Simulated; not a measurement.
# The cost of calculations on C4H7BrF2

C4H7BrF2 (SMILES CCC(F)(Br)CF) has 14 atoms, and is taken here as neutral and with spin multiplicity 1. A run at the r²SCAN-D4/def2-SVP level (151 basis functions) needed 1.8 s, on 4 threads of an Arm Neoverse V2.

Neighbour distances: C–Br 1.98 Å, C–F 1.36 to 1.37 Å, C–C 1.52 to 1.53 Å, C–H 1.09 Å. Single points, run with an electronic-structure code. Each run used 4 threads of an Arm Neoverse V2.
- r²SCAN-D4 (def2-SVP, 151 functions; no search from other starts): 1.8 s; energy −2929.71177 hartree
- HF (STO-3G, 55 functions): 0.20 s; energy −2894.44916 hartree

No cost ratio is given, since the runs differ in settings.

The r²SCAN-D4/def2-SVP run was launched with `dft run input.yaml --threads 4 --pin off --max-ram 7830MiB --events-out events.jsonl --progress --plain --runs-dir runs`.

Times are wall-clock times, each measured once on a shared host, where other jobs can slow it. The program was a development build of December 2026, and later builds may differ in speed. Unless noted, its times include a search for a lower state from other starts. The results hold for the settings shown, and need not be converged.
